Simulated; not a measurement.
# The cost of calculations on CAl4

CAl4 has 5 atoms, and is taken here with a charge of −1 and with spin multiplicity 4, which need not be its ground state. A run at the MP2/def2-TZVPD level (209 basis functions) needed 5.0 s, on 4 threads of an Arm Neoverse V2, building on an earlier run.

Neighbour distances: Al–Al 2.54 to 2.55 Å, Al–C 2.02 to 2.03 Å. Single points, run with an electronic-structure code. Settings: unrestricted; no search from other starts. Hardware for each run: 4 threads of an Arm Neoverse V2.

| Method | Basis | Energy (hartree) | Correlation energy (hartree) | Wall time | Notes |
| --- | --- | --- | --- | --- | --- |
| PBE-D4 | def2-TZVPD (209 functions) | −1007.25687 | – | 4.4 s | started from an earlier run |
| B97M-V | def2-TZVPD (209 functions) | −1007.58125 | – | 18 s | started from an earlier run |
| r²SCAN-D4 | def2-TZVPD (209 functions) | −1007.69455 | – | 13 s | started from an earlier run |
| HF | STO-3G (41 functions) | −992.83272 | – | 0.45 s |  |
| BHLYP-D4 | def2-TZVPD (209 functions) | −1007.78327 | – | 18 s | started from an earlier run |
| PBE0-D4 | def2-TZVPD (209 functions) | −1007.32564 | – | 15 s | started from an earlier run |
| MP2 | def2-TZVPD (209 functions) | −1005.89360 | −0.40624 | 5.0 s | 21 frozen orbitals; started from an earlier run |

No ratio to PBE-D4/def2-TZVPD is drawn for the higher levels, because of a start from an earlier run. The highest filled level lies above zero in at least one run, where the extra charge is then held only by the finite basis. ⟨S²⟩ of the unrestricted determinant reaches 4.05, against 3.75 for a pure spin state.

The MP2/def2-TZVPD run was launched with `dft run in.yaml --threads 4 --pin off --events-out ev --progress --plain --max-ram 4787MiB`.

Times are wall-clock times, each measured once on a host shared with other jobs, which makes it rough. The times of the program are those of a development build of December 2026. The results hold for the settings shown, and need not be converged.
